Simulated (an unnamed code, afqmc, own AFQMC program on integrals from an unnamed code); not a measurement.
# How long does CCSD(T) take for TiSiH3OBrF?

TiSiH3OBrF has 8 atoms, and is taken here as neutral and with spin multiplicity 4, which need not be its ground state. A run at the CCSD(T)/def2-TZVPP level (258 basis functions) took 2.4 min in the unnamed code, on one NVIDIA H100 GPU and 1 thread of an AMD EPYC 7R13 (Zen 3).

Neighbour distances include: Ti–Br 2.61 Å, Ti–F 1.79 Å, Ti–O 1.96 Å, Si–O 1.67 Å. Single points, computed with the unnamed code. Settings: unrestricted. Hardware for each run: one NVIDIA H100 GPU and 1 thread of an AMD EPYC 7R13 (Zen 3).

| Method | Basis | Energy (hartree) | Correlation energy (hartree) | Wall time | Notes |
| --- | --- | --- | --- | --- | --- |
| PBE | def2-TZVP (210 functions) | −3889.23827 | – | 14 s |  |
| r²SCAN | def2-TZVP (210 functions) | −3890.02976 | – | 14 s |  |
| B3LYP | def2-TZVP (210 functions) | −3890.24646 | – | 6.0 s |  |
| PBE0 | def2-TZVP (210 functions) | −3889.37151 | – | 11 s |  |
| ωB97M-V | def2-TZVP (210 functions) | −3889.89577 | – | 13 s |  |
| B2PLYP | def2-TZVP (210 functions) | −3889.27896 | – | 9.5 s | 30 frozen orbitals |
| MP2 | def2-QZVPP (456 functions) | −3887.06261 | −0.92188 | 34 s | 30 frozen orbitals |
| CCSD(T) | def2-TZVPP (258 functions) | −3886.97982 | −0.92181 | 2.4 min | 30 frozen orbitals |

No ratio to PBE/def2-TZVP is drawn for the higher levels, because of different settings or searches for a lower state.

The geometry is the same as above. Single point, run with afqmc (an in-house AFQMC program). Settings: def2-SVP (124 functions); unrestricted; 31 correlated electrons; integrals made beforehand. AFQMC/CISD (phaseless, with the CISD trial state; statistical error 0.54 millihartree) result: energy −3886.00705 hartree.

The CCSD(T)/def2-TZVPP run was launched with `dft run in.yaml --threads 1 --pin off --events-out ev --progress --plain --max-ram 16896MiB --backend cuda --devices 0, --max-vram 18GiB`.

Times are wall-clock times, each measured once on a host shared with other jobs, which makes it rough. Other jobs may have used the GPU too. The times of the unnamed code are those of a development build of December 2026. Unless noted, its times include a search for a lower state from other starts. The results hold for the settings shown, and need not be converged.
